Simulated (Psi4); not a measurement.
Timings for CH5AlF: HF, MP2 and more

CH5AlF has 8 atoms, and is taken here as neutral and with spin multiplicity 2. A run at the MP2/6-311+G** level (104 basis functions) took 9.6 s in Psi4, on 1 thread of an Intel Xeon Platinum 8375C (Ice Lake). Every run below took under five minutes.

Neighbour distances: Al–C 2.07 Å, C–F 1.42 Å, Al–H 1.61 to 1.62 Å, C–H 1.11 Å. Single points, computed with Psi4 1.11. Settings: 6-311+G** (104 functions); unrestricted.

Method  Energy (hartree)  Correlation energy (hartree)  Dipole (D)  Wall time  Hardware                                             Notes
HF      −382.00259        –                             3.41        8.1 s      1 thread, Intel Xeon Platinum 8375C (Ice Lake)       also forces
TPSSh   −383.31407        –                             3.16        3.9 min    1 thread, Intel Xeon Platinum 8259CL (Cascade Lake)  also forces
MP2     −382.43789        −0.43530                      –           9.6 s      1 thread, Intel Xeon Platinum 8375C (Ice Lake)       7 frozen orbitals

No ratio to HF is drawn for TPSSh or MP2, since the runs differ in hardware or settings.

The MP2 run was launched with:
    python run.py

Times are wall-clock times, each measured once on a shared host, where other jobs can slow it. The results hold for the settings shown, and need not be converged.
